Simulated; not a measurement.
Timings for Si3O3: PBE, CCSD(T) and more

Si3O3 has 6 atoms, and is taken here with a charge of −1 and with spin multiplicity 2. A run at the CCSD(T)/def2-SVPD level (141 basis functions) needed 34 s, on 4 threads of an Intel Xeon at 2.8 GHz, building on an earlier run.

Neighbour distances: Si–Si 2.38 Å, Si–O 1.56 to 1.78 Å. Single points, run with an electronic-structure code. Settings: unrestricted; no search from other starts; started from an earlier run. Each one ran with 4 threads of an Intel Xeon at 2.8 GHz.

Method     Basis                       Energy (hartree)  Correlation energy (hartree)  Wall time  Notes
PBE-D4     def2-TZVPD (249 functions)  −1093.84046       –                             3.7 s
r²SCAN-D4  def2-TZVPD (249 functions)  −1094.30841       –                             7.5 s
B3LYP-D4   def2-TZVPD (249 functions)  −1094.56104       –                             7.0 s
PBE0-D4    def2-TZVPD (249 functions)  −1093.89142       –                             8.0 s
ωB97X-V    def2-TZVPD (249 functions)  −1094.25880       –                             17 s
MP2        def2-TZVPD (249 functions)  −1092.70800       −1.01363                      6.5 s      18 frozen orbitals
RPA@PBE    def2-TZVPD (249 functions)  −1093.18719       −1.59018                      7.0 s      18 frozen orbitals
CCSD(T)    def2-SVPD (141 functions)   −1092.00964       −0.89834                      34 s       18 frozen orbitals

No ratio to PBE-D4/def2-TZVPD is drawn for the higher levels, because of different settings or a start from an earlier run.

The CCSD(T)/def2-SVPD run was launched with:
    dft run in.yaml --threads 4 --pin off --events-out ev --progress --plain --max-ram 4787MiB

Each time is the wall time of a single run on a shared host, where other jobs can slow it. The times of the program are those of a development build of December 2026. Results belong to these settings; their convergence is not shown here.
